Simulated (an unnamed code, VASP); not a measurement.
# TiCu2N2: results and run times by method

The system is a crystal of composition TiCu2N2. A relaxation of cell and atoms at the r²SCAN+rVV10 level (10 atoms, 8×8×8 k mesh) finished in 3.2 h in VASP, with 1 MPI rank on an Intel Xeon.

Starting cell: 10 atoms, space group I4_1/amd, edges of 5.666 Å, angles of 131°, 131° and 71.8°, 10.13 Å³ per atom. Relaxation of cell and atoms, run with VASP 6.6.1. Settings: plane waves to 660 eV with PAW (Cu, N, Ti_sv); an 8×8×8 k mesh; no spin polarisation. r²SCAN+rVV10 took 3.2 h with 1 MPI rank on an Intel Xeon. Result: relaxed volume 10.24 Å³/atom, no gap.

The time of r²SCAN+rVV10 includes a first relaxation with PBE, which took 55 min.

Starting cell: 10 atoms, space group I4_1/amd, edges of 6.462 Å, angles of 127.5°, 127.5° and 77.5°, 16.48 Å³ per atom. Relaxation of cell and atoms, run with the unnamed code. Settings: plane waves to 420 eV with PAW; a 6×6×6 k mesh; no spin polarisation. PBEsol result: relaxed volume 10.13 Å³/atom, no gap.

Each step of the r²SCAN+rVV10 run was launched with `mpirun -np 1 vasp_std > vasp.out`.

Times are wall-clock times, each measured once on a host shared with other jobs, which makes it rough. The unnamed code was a development build of December 2026. Results belong to these settings; their convergence is not shown here.
